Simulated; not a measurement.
# TaHOCl4 at 2 levels of theory: results, times and hardware

TaHOCl4 has 7 atoms, and is taken here as neutral and with spin multiplicity 3, which need not be its ground state. A run at the PBE0/def2-SVPD level (174 basis functions) needed 3.7 min, on 2 threads of an Arm Neoverse N1. Every run below took under five minutes.

Neighbour distances: Ta–Cl 2.30 to 2.34 Å, Ta–O 1.86 Å, O–H 0.96 Å. Single point, computed with an electronic-structure code. Settings: def2-SVPD (174 functions); unrestricted; core potential. PBE0 took 3.7 min on 2 threads of an Arm Neoverse N1. Result: energy −1972.48596 hartree.

Another geometry was used too. Neighbour distances: Ta–Cl 2.29 to 2.34 Å, Ta–O 1.86 Å, O–H 0.95 Å. Single point with forces, computed with an electronic-structure code. Settings: def2-TZVPP (269 functions); unrestricted; core potential. LDA took 46 s on 4 threads of an Arm Neoverse V2. Result: energy −1967.33123 hartree, dipole 2.51 D.

The PBE0/def2-SVPD run was launched with `dft run input.yaml --threads 2 --pin off --max-ram 5220MiB --events-out events.jsonl --progress --plain --runs-dir runs`.

Times are wall-clock times, each measured once on a shared host, where other jobs can slow it. The program was a development build of December 2026, and later builds may differ in speed. Unless noted, its times include a search for a lower state from other starts. Results belong to these settings; their convergence is not shown here.
